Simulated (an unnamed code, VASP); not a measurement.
# The cost of calculations on K2ZnP2O7

The system is a periodic cell of composition K2ZnP2O7. A run at the r²SCAN level (48 atoms, 3×3×2 k mesh) needed 7.5 min in VASP, on one NVIDIA H100 GPU and 4 MPI ranks on an AMD EPYC 7R13 (Zen 3).

Starting cell: 48 atoms, space group P4_2/mnm, edges of 7.858, 7.858 and 11.322 Å, angles of 90°, 14.56 Å³ per atom. Relaxation of the atoms, computed with the unnamed code. Further output: populations and field gradients. Settings: plane waves to 420 eV with PAW; a 3×3×2 k mesh; no spin polarisation; PBE. Result: gap 4.41 eV.

Cell: 48 atoms, space group P4_2/mnm, edges of 7.858, 7.858 and 11.322 Å, angles of 90°, 14.56 Å³ per atom. Single point with forces, stress and field gradients, run with VASP 6.6.1. Settings: plane waves to 580 eV with PAW (K_sv, O, P, Zn); a 3×3×2 k mesh; no spin polarisation. r²SCAN took 7.5 min on one NVIDIA H100 GPU and 4 MPI ranks on an AMD EPYC 7R13 (Zen 3). Result: gap 4.98 eV, pressure −2.6 GPa, largest force 0.838 eV/Å.

The forces show that the atoms are well away from equilibrium. The time of r²SCAN includes a first step with PBE, which took 2.8 min. A busy host probably lengthened the run of r²SCAN.

Each step of the r²SCAN run was launched with `mpirun -np 4 vasp_std > vasp.out`.

Each time is the wall time of a single run on a host shared with other jobs, which makes it rough. Other jobs may have used the GPU too. The unnamed code was a development build of December 2026. Gaps are read on the k mesh, which can miss the band edges. The results hold for the settings shown, and need not be converged.
